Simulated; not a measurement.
# CHGaGeO: results and run times by method

CHGaGeO (SMILES O=[C]=[GeH][Ga]) has 5 atoms, and is taken here as neutral and with spin multiplicity 1. A run at the CCSD(T)/def2-TZVP level (164 basis functions) needed 59 s, on 2 threads of an Arm Neoverse V2. Every run below took under a minute.

Neighbour distances: Ga–Ge 2.71 Å, Ge–C 1.93 Å, C–O 1.16 Å, Ge–H 1.61 Å. Single points, run with an electronic-structure code. Each one ran with 2 threads of an Arm Neoverse V2.

| Method | Basis | Energy (hartree) | Correlation energy (hartree) | HOMO–LUMO gap (eV) | Dipole (D) | Wall time | Notes |
| --- | --- | --- | --- | --- | --- | --- | --- |
| PBE0 | def2-TZVPD (194 functions) | −4115.16649 | – | 3.12 | 1.92 | 6.0 s | also forces |
| CCSD(T) | def2-TZVP (164 functions) | −4112.79835 | −0.86252 | – | – | 59 s | 20 frozen orbitals |

No cost ratio is given, since the runs differ in settings.

The CCSD(T)/def2-TZVP run was launched with `dft run input.yaml --threads 2 --pin off --max-ram 4350MiB --events-out events.jsonl --progress --plain --runs-dir runs`.

Each time is the wall time of a single run on a host shared with other jobs, which makes it rough. The times of the program are those of a development build of December 2026. Unless noted, its times include a search for a lower state from other starts. The results hold for the settings shown, and need not be converged.
